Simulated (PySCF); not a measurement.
# Timings for C6H8Cl2: WP04 and PBE0

C6H8Cl2 (SMILES ClC1CC2(C1)CC2Cl) has 16 atoms, and is taken here as neutral and with spin multiplicity 1. An NMR calculation at the PBE0/pcSseg-1 level (190 basis functions) needed 38 s in PySCF, on 1 thread of an Intel Xeon at 2.7 GHz. Every run below took under a minute.

Neighbour distances: C–Cl 1.76 to 1.78 Å, C–C 1.49 to 1.54 Å, C–H 1.09 to 1.10 Å. NMR calculations, computed with PySCF 2.14.0 (with in-house routines). Settings: pcSseg-1 (190 functions); density fitting. Each run used 1 thread of an Intel Xeon at 2.7 GHz.
- PBE0: 38 s; mean C shielding 147.2 ppm, mean H shielding 29.08 ppm, HOMO–LUMO gap 8.60 eV
- WP04 (continuum solvent, chloroform): 43 s; mean C shielding 131.9 ppm, mean H shielding 29.23 ppm, HOMO–LUMO gap 7.61 eV

No cost ratio is given, since the runs differ in settings.

Each time is the wall time of a single run on a host shared with other jobs, which makes it rough. Results belong to these settings; their convergence is not shown here.
